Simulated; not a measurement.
# How long does r²SCAN take for SiPNH4?

SiPNH4 (SMILES [NH3+][SiH]=[P]) has 7 atoms, and is taken here with a charge of +1 and with spin multiplicity 2. A run at the r²SCAN-D4/def2-SVP level (70 basis functions) finished in 1.9 s, on 1 thread of an Intel Xeon 6975P-C (Granite Rapids).

Neighbour distances: Si–P 2.06 Å, Si–N 2.05 Å, Si–H 1.46 Å, N–H 1.02 Å. Single points, computed with an electronic-structure code. Settings: unrestricted. Hardware for each run: 1 thread of an Intel Xeon 6975P-C (Granite Rapids).
- r²SCAN-D4 (def2-SVP, 70 functions; no search from other starts): 1.9 s; energy −687.36944 hartree
- HF (STO-3G, 27 functions): 0.22 s; energy −678.39152 hartree

No cost ratio is given, since the runs differ in settings. ⟨S²⟩ of the unrestricted determinant reaches 1.48, against 0.75 for a pure spin state.

The r²SCAN-D4/def2-SVP run was launched with `dft run input.yaml --threads 1 --pin off --max-ram 2610MiB --events-out events.jsonl --progress --plain --runs-dir runs`.

Times are wall-clock times, each measured once on a shared host, where other jobs can slow it. The program was a development build of December 2026, and later builds may differ in speed. Unless noted, its times include a search for a lower state from other starts. Results belong to these settings; their convergence is not shown here.
